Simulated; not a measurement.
# The cost of calculations on SiN2H7

SiN2H7 (SMILES N[SiH2][NH3+]) has 10 atoms, and is taken here with a charge of +1 and with spin multiplicity 3, which need not be its ground state. A run at the PBE0/def2-TZVPD level (180 basis functions) took 47 s, on 1 thread of an AMD EPYC (Zen 3). Every run below took under a minute.

Neighbour distances: Si–N 1.68 to 1.96 Å, Si–H 1.47 Å, N–H 1.02 to 1.03 Å. Single point, computed with an electronic-structure code. Settings: def2-TZVPD (180 functions); unrestricted. PBE0 took 47 s on 1 thread of an AMD EPYC (Zen 3). Result: energy −402.58765 hartree.

Another geometry was used too. Neighbour distances: Si–N 1.69 to 1.98 Å, Si–H 1.45 Å, N–H 1.01 to 1.02 Å. Single point, run with an electronic-structure code. Settings: def2-SVP (81 functions); unrestricted; no search from other starts. r²SCAN-D4 took 11 s on 1 thread of an AMD EPYC (Zen 3). Result: energy −402.50699 hartree.

The PBE0/def2-TZVPD run was launched with `dft run input.yaml --threads 1 --pin off --max-ram 2610MiB --events-out events.jsonl --progress --plain --runs-dir runs`.

Times are wall-clock times, each measured once on a shared host, where other jobs can slow it. The program was a development build of December 2026, and later builds may differ in speed. Unless noted, its times include a search for a lower state from other starts. Results belong to these settings; their convergence is not shown here.
